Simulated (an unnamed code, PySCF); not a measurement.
# The cost of calculations on C3H8O2SSi

C3H8O2SSi (SMILES SC1CO[SiH2]OC1) has 15 atoms, and is taken here as neutral and with spin multiplicity 1. An NMR calculation at the PBE0/pcSseg-1 level (173 basis functions) finished in PySCF.

Neighbour distances include: C–S 1.83 Å, Si–O 1.63 to 1.64 Å, C–O 1.40 Å, C–C 1.52 Å. Single points, run with the unnamed code. Each run used 4 threads of an Arm Neoverse V2.

| Method | Basis | Energy (hartree) | Wall time | Notes |
| --- | --- | --- | --- | --- |
| r²SCAN-D4 | def2-SVP (146 functions) | −956.70379 | 1.9 s | no search from other starts |
| HF | STO-3G (51 functions) | −943.39042 | 0.16 s |  |

No cost ratio is given, since the runs differ in settings.

Another geometry was used too. Neighbour distances include: C–S 1.83 Å, Si–O 1.63 Å, C–O 1.40 Å, C–C 1.53 Å. NMR calculation with field gradients, computed with PySCF 2.14.0 (with in-house routines). Settings: pcSseg-1 (173 functions); density fitting. PBE0 result: mean C shielding 123.3 ppm, mean H shielding 27.51 ppm, HOMO–LUMO gap 7.45 eV.

The r²SCAN-D4/def2-SVP run was launched with `dft run input.yaml --threads 4 --pin off --max-ram 7830MiB --events-out events.jsonl --progress --plain --runs-dir runs`.

Each time is the wall time of a single run on a host shared with other jobs, which makes it rough. The unnamed code was a development build of December 2026, and later builds may differ in speed. Unless noted, its times include a search for a lower state from other starts. The results hold for the settings shown, and need not be converged.
